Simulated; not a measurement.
# V5H17O21 at 2 levels of theory: results, times and hardware

V5H17O21 has 43 atoms, and is taken here with a charge of −1 and with spin multiplicity 2. A run at the PBE0-D4/def2-SVP level (534 basis functions) finished in 9.5 s, on one NVIDIA H100 GPU and 2 threads of an AMD EPYC 7R13 (Zen 3), building on an earlier run.

Neighbour distances: V–V 3.37 Å, V–O 1.60 to 2.11 Å, V–H 2.25 to 2.26 Å, O–H 0.98 to 1.07 Å. No bond of normal length joins its 5 pieces, which come within 1.40 Å. Single points, run with an electronic-structure code. Settings: def2-SVP (534 functions); unrestricted; no search from other starts; density fitting; started from an earlier run. Each run used one NVIDIA H100 GPU and 2 threads of an AMD EPYC 7R13 (Zen 3).

| Method | Energy (hartree) | Wall time |
| --- | --- | --- |
| PBE-D4 | −6306.70205 | 6.0 s |
| PBE0-D4 | −6306.43348 | 9.5 s |

No cost ratio is given, because of a start from an earlier run.

The PBE0-D4 run was launched with `dft run in.yaml --threads 2 --pin off --events-out ev --progress --plain --max-ram 22528MiB --backend cuda --devices 0, --max-vram 18GiB`.

Each time is the wall time of a single run on a shared host, where other jobs can slow it. Other jobs may have used the GPU too. The program was a development build of December 2026, and later builds may differ in speed. The results hold for the settings shown, and need not be converged.
